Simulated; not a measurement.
# How long does PBE0 take for HfB12?

HfB12 has 13 atoms, and is taken here with a charge of +1 and with spin multiplicity 2. A run at the PBE0-D4/def2-TZVP level (412 basis functions) took 1.7 min, on 4 threads of an Arm Neoverse V2. Every run below took under five minutes.

Neighbour distances: Hf–B 2.33 to 2.73 Å, B–B 1.55 to 1.85 Å. Single points, run with an electronic-structure code. Settings: def2-TZVP (412 functions); unrestricted; no search from other starts; core potential. Each one ran with 4 threads of an Arm Neoverse V2.

| Method | Energy (hartree) | Wall time | Notes |
| --- | --- | --- | --- |
| PBE-D4 | −345.45556 | 21 s | started from an earlier run |
| r²SCAN-D4 | −345.70826 | 84 s | started from an earlier run |
| PBE0-D4 | −345.45673 | 1.7 min |  |

No ratio to PBE-D4 is drawn for r²SCAN-D4 or PBE0-D4, because of different settings or a start from an earlier run.

The PBE0-D4 run was launched with `dft run in.yaml --threads 4 --pin off --events-out ev --progress --plain --max-ram 6963MiB`.

Each time is the wall time of a single run on a host shared with other jobs, which makes it rough. The times of the program are those of a development build of December 2026. Results belong to these settings; their convergence is not shown here.
